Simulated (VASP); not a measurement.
# The cost of calculations on W12S23F

The system is a supercell of composition W12S23F with a charge of +1 per cell. A run at the r²SCAN level (36 atoms, 4×3×2 k mesh) needed 20 min in VASP, on one NVIDIA H100 GPU and 1 MPI rank on an AMD EPYC 7R13 (Zen 3).

Cell: 36 atoms, edges of 6.360, 9.540 and 12.500 Å, angles of 90°, 90° and 120°, 18.24 Å³ per atom. Single points with forces and stress, run with VASP 6.6.1. Settings: plane waves to 520 eV with PAW (F, S, W_sv); a 4×3×2 k mesh; no spin polarisation. Hardware for each run: one NVIDIA H100 GPU and 1 MPI rank on an AMD EPYC 7R13 (Zen 3).

| Method | Largest force (eV/Å) | Wall time | Notes |
| --- | --- | --- | --- |
| PBE | 0.072 | 9.5 min |  |
| r²SCAN | 0.272 | 20 min | also field gradients |

No ratio is drawn from the two times, since the runs differ in settings. The time of r²SCAN includes a first step with PBE, which took 7.9 min.

Each step of the r²SCAN run was launched with `mpirun -np 1 vasp_std > vasp.out`.

Each time is the wall time of a single run on a host shared with other jobs, which makes it rough. Other jobs may have used the GPU too. Results belong to these settings; their convergence is not shown here.
